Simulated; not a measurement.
# How long does PBE0 take for CH3CuN2S?

CH3CuN2S has 8 atoms, and is taken here as neutral and with spin multiplicity 3, which need not be its ground state. A run at the PBE0-D4/def2-TZVP level (193 basis functions) needed 2.9 min, on 2 threads of an AMD EPYC 7R13 (Zen 3).

Neighbour distances: Cu–N 1.79 to 1.92 Å, C–S 1.61 Å, C–N 1.20 Å, N–H 1.03 Å. Single points, run with an electronic-structure code. Settings: def2-TZVP (193 functions); unrestricted; no search from other starts. Hardware for each run: 2 threads of an AMD EPYC 7R13 (Zen 3).

| Method | Energy (hartree) | Wall time | Notes |
| --- | --- | --- | --- |
| PBE-D4 | −2187.56178 | 1.7 min | started from an earlier run |
| r²SCAN-D4 | −2188.01560 | 2.3 min | started from an earlier run |
| PBE0-D4 | −2187.56612 | 2.9 min |  |

No ratio to PBE-D4 is drawn for r²SCAN-D4 or PBE0-D4, because of different settings or a start from an earlier run.

The PBE0-D4 run was launched with `dft run in.yaml --threads 2 --pin off --events-out ev --progress --plain --max-ram 32768MiB --backend cpu`.

Times are wall-clock times, each measured once on a shared host, where other jobs can slow it. The program was a development build of December 2026, and later builds may differ in speed. Results belong to these settings; their convergence is not shown here.
